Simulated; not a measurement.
# The cost of calculations on Hf31AgO64

The system is a supercell of composition Hf31AgO64 with a charge of −1 per cell. A relaxation of the atoms at the HSE06 level (96 atoms, 1×1×1 shifted k mesh) finished in 1.7 min, on one NVIDIA GB200 GPU and 8 threads of an Arm Neoverse V2.

Starting cell: 96 atoms, edges of 10.457, 10.035 and 10.083 Å, angles of 90°, 11.02 Å³ per atom. Relaxation of the atoms, computed with an electronic-structure code. Further output: populations and analysis of states. Settings: plane waves to 420 eV with PAW; a 1×1×1 shifted k mesh; no spin polarisation; symmetry off. HSE06 took 1.7 min on one NVIDIA GB200 GPU and 8 threads of an Arm Neoverse V2. Result: gap 2.29 eV.

Starting cell: 96 atoms, edges of 10.457, 10.035 and 10.083 Å, angles of 90°, 11.02 Å³ per atom. Its atoms' positions may differ from those above. Relaxation of the atoms, computed with an electronic-structure code. Further output: populations. Settings: plane waves to 420 eV with PAW; a 1×1×1 shifted k mesh; no spin polarisation; symmetry off. PBEsol took 9.7 s on one NVIDIA GB200 GPU and 8 threads of an Arm Neoverse V2. Result: gap 0.92 eV.

The HSE06 run was launched with `dft run in.yaml --threads 8 --pin off --max-ram 118750MiB --runs-dir r --events-out ev --progress --plain --backend cuda --devices 0, --max-vram 170GiB`.

Times are wall-clock times, each measured once on a shared host, where other jobs can slow it. Other jobs may have used the GPU too. The program was a development build of December 2026, and later builds may differ in speed. Gaps lie between the cell's highest filled and lowest empty level on the k mesh. Results belong to these settings; their convergence is not shown here.
